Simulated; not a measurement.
# FeH at 4 levels of theory: results, times and hardware

FeH (SMILES [FeH]) has 2 atoms, and is taken here as neutral and with spin multiplicity 4, which need not be its ground state. A geometry optimisation at the B2PLYP/def2-TZVPP level (78 basis functions) finished in 1.7 min, on 2 threads of an Intel Xeon at 2.5 GHz (Skylake/Cascade Lake). Every run below took under five minutes.

Neighbour distances at the start: Fe–H 1.57 Å. Geometry optimisations, computed with an electronic-structure code. Settings: def2-TZVPP (78 functions); unrestricted. Each run used 2 threads of an Intel Xeon at 2.5 GHz (Skylake/Cascade Lake).
- PBE-D4: 94 s; energy −1264.01072 hartree, dipole 2.46 D
- r²SCAN-D4: 2.1 min; energy −1264.22631 hartree, dipole 2.59 D
- B3LYP-D4: 49 s; energy −1264.29005 hartree, dipole 2.66 D
- B2PLYP (5 frozen orbitals): 1.7 min; energy −1264.06195 hartree

No ratio to PBE-D4 is drawn for r²SCAN-D4, B3LYP-D4 or B2PLYP, because of possibly different numbers of steps. ⟨S²⟩ of the unrestricted determinant reaches 4.36, against 3.75 for a pure spin state.

The B2PLYP run was launched with `dft run input.yaml --threads 2 --pin off --max-ram 5120MiB --backend cpu --events-out ev --progress --plain --runs-dir out`.

Times are wall-clock times, each measured once on a shared host, where other jobs can slow it. The program was a development build of December 2026, and later builds may differ in speed. Unless noted, its times include a search for a lower state from other starts. The results hold for the settings shown, and need not be converged.
